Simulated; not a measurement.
# C2H4ClKSi at 2 levels of theory: results, times and hardware

C2H4ClKSi (SMILES Cl[SiH2]C=[CH][K]) has 9 atoms, and is taken here as neutral and with spin multiplicity 1. A run at the r²SCAN-D4/def2-SVP level (108 basis functions) finished in 5.1 s, on 2 threads of an Intel Xeon at 2.5 GHz (Skylake/Cascade Lake). Every run below took under ten seconds.

Neighbour distances include: Si–Cl 2.04 Å, K–C 2.64 Å, Si–C 1.89 Å, C–C 1.33 Å. Single points, computed with an electronic-structure code. Each run used 2 threads of an Intel Xeon at 2.5 GHz (Skylake/Cascade Lake).

| Method | Basis | Energy (hartree) | Wall time | Notes |
| --- | --- | --- | --- | --- |
| r²SCAN-D4 | def2-SVP (108 functions) | −1427.71405 | 5.1 s | no search from other starts |
| HF | STO-3G (45 functions) | −1410.38251 | 1.1 s |  |

No cost ratio is given, since the runs differ in settings.

The r²SCAN-D4/def2-SVP run was launched with `dft run input.yaml --threads 2 --pin off --max-ram 4350MiB --events-out events.jsonl --progress --plain --runs-dir runs`.

Times are wall-clock times, each measured once on a shared host, where other jobs can slow it. The program was a development build of December 2026, and later builds may differ in speed. Unless noted, its times include a search for a lower state from other starts. The results hold for the settings shown, and need not be converged.
